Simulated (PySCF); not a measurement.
# How long does PBE0 take for CH8F2Si3?

CH8F2Si3 (SMILES FC([SiH3])[SiH](F)[SiH3]) has 14 atoms, and is taken here as neutral and with spin multiplicity 1. An NMR calculation at the PBE0/pcSseg-1 level (163 basis functions) took 36 s in PySCF, on 1 thread of an Arm Neoverse N1.

Neighbour distances include: Si–Si 2.31 Å, Si–F 1.63 Å, Si–C 1.92 Å, C–F 1.41 Å. NMR calculation with field gradients, computed with PySCF 2.14.0 (with in-house routines). Settings: pcSseg-1 (163 functions); density fitting. PBE0 took 36 s on 1 thread of an Arm Neoverse N1. Result: mean C shielding 105.1 ppm, mean H shielding 27.42 ppm, HOMO–LUMO gap 7.21 eV.

Another geometry was used too. Neighbour distances include: Si–Si 2.30 Å, Si–F 1.62 Å, Si–C 1.92 Å, C–F 1.40 Å. NMR calculation, computed with PySCF 2.14.0 (with in-house routines). Settings: pcSseg-1 (163 functions); density fitting; continuum solvent, dichloromethane. CAM-B3LYP took 16 s on 1 thread of an AMD EPYC 9R45 (Zen 5). Result: mean C shielding 92.4 ppm, mean H shielding 27.63 ppm, HOMO–LUMO gap 9.92 eV.

Times are wall-clock times, each measured once on a shared host, where other jobs can slow it. Results belong to these settings; their convergence is not shown here.
